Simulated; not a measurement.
# Timings for Hf10O20: PBE and r²SCAN

The system is a slab of composition Hf10O20. A run at the r²SCAN level (30 atoms, 6×5×1 k mesh) finished in 2.5 min, on 4 threads of an Intel Xeon 6975P-C (Granite Rapids). Every run below took under ten minutes.

Starting cell: 30 atoms, edges of 3.619, 6.356 and 27.685 Å, angles of 90°. Relaxation of the atoms, computed with an electronic-structure code. Settings: plane waves to 420 eV with PAW (an earlier set); a 5×3×1 k mesh; no spin polarisation. PBE took 6.6 min on 4 threads of an AMD EPYC 7R43 (Zen 3). Result: gap 4.24 eV.

Another structure of this composition: 30 atoms, edges of 5.058, 6.195 and 25.745 Å, angles of 90°, 90° and 114.1°. Single point with forces, stress and fields on a grid, run with an electronic-structure code. Settings: plane waves to 500 eV with PAW; a 6×5×1 k mesh; no spin polarisation. r²SCAN took 2.5 min on 4 threads of an Intel Xeon 6975P-C (Granite Rapids). Result: no gap, largest force 6.990 eV/Å.

The forces show that the atoms are well away from equilibrium.

The r²SCAN run was launched with `dft run input.yaml --threads 4 --pin off --max-ram 10240MiB --backend cpu --events-out ev --progress --plain --runs-dir out`.

Times are wall-clock times, each measured once on a shared host, where other jobs can slow it. The times of the program are those of a development build of December 2026. Gaps lie between the cell's highest filled and lowest empty level on the k mesh. The results hold for the settings shown, and need not be converged.
